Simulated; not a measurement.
# CAlOSi at 2 levels of theory: results, times and hardware

CAlOSi (SMILES [C+]#[Si][O][Al]) has 4 atoms, and is taken here with a charge of +1 and with spin multiplicity 1. A run at the r²SCAN-D4/def2-SVP level (64 basis functions) needed 8.7 s, on 1 thread of an AMD EPYC 7R43 (Zen 3). Every run below took under ten seconds.

Neighbour distances: Si–O 1.58 Å, Al–O 1.72 Å, Si–C 1.74 Å. Single points, computed with an electronic-structure code. Hardware for each run: 1 thread of an AMD EPYC 7R43 (Zen 3).

| Method | Basis | Energy (hartree) | Wall time | Notes |
| --- | --- | --- | --- | --- |
| r²SCAN-D4 | def2-SVP (64 functions) | −644.38920 | 8.7 s | no search from other starts |
| HF | STO-3G (28 functions) | −635.45731 | 1.3 s |  |

No cost ratio is given, since the runs differ in settings.

The r²SCAN-D4/def2-SVP run was launched with `dft run input.yaml --threads 1 --pin off --max-ram 2610MiB --events-out events.jsonl --progress --plain --runs-dir runs`.

Times are wall-clock times, each measured once on a shared host, where other jobs can slow it. The times of the program are those of a development build of December 2026. Unless noted, its times include a search for a lower state from other starts. The results hold for the settings shown, and need not be converged.
